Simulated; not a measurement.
# B4: results and run times by method

B4 has 4 atoms, and is taken here with a charge of +1 and with spin multiplicity 2. A run at the CCSD(T)/def2-TZVPP level (124 basis functions) took 3.3 s, on 4 threads of an Arm Neoverse V1, building on an earlier run. Every run below took under ten seconds.

Neighbour distances: B–B 1.54 Å. Single points, computed with an electronic-structure code. Settings: unrestricted; no search from other starts. Each one ran with 4 threads of an Arm Neoverse V1.

| Method | Basis | Energy (hartree) | Correlation energy (hartree) | Wall time | Notes |
| --- | --- | --- | --- | --- | --- |
| PBE-D4 | def2-TZVP (124 functions) | −98.66066 | – | 0.90 s | started from an earlier run |
| r²SCAN-D4 | def2-TZVP (124 functions) | −98.74755 | – | 1.8 s | started from an earlier run |
| HF | 6-31G (36 functions) | −98.09808 | – | 0.15 s |  |
| CAM-B3LYP-D4 | def2-TZVP (124 functions) | −98.72690 | – | 2.2 s | started from an earlier run |
| LC-ωPBE | def2-TZVP (124 functions) | −98.68242 | – | 2.2 s | started from an earlier run |
| r²SCANh-D4 | def2-TZVP (124 functions) | −98.74262 | – | 1.9 s | started from an earlier run |
| PBE-QIDH | def2-TZVP (124 functions) | −98.63419 | – | 1.4 s | 4 frozen orbitals; started from an earlier run |
| MP2 | def2-TZVP (124 functions) | −98.48006 | −0.31131 | 0.55 s | 4 frozen orbitals; started from an earlier run |
| RPA@PBE | def2-TZVP (124 functions) | −98.70179 | −0.56498 | 1.2 s | 4 frozen orbitals; started from an earlier run |
| CCSD(T) | def2-TZVPP (124 functions) | −98.52765 | −0.35890 | 3.3 s | 4 frozen orbitals; started from an earlier run |

No ratio to PBE-D4/def2-TZVP is drawn for the higher levels, because of different settings or a start from an earlier run.

The CCSD(T)/def2-TZVPP run was launched with `dft run in.yaml --threads 4 --pin off --events-out ev --progress --plain --max-ram 3916MiB`.

Each time is the wall time of a single run on a shared host, where other jobs can slow it. The program was a development build of December 2026, and later builds may differ in speed. Results belong to these settings; their convergence is not shown here.
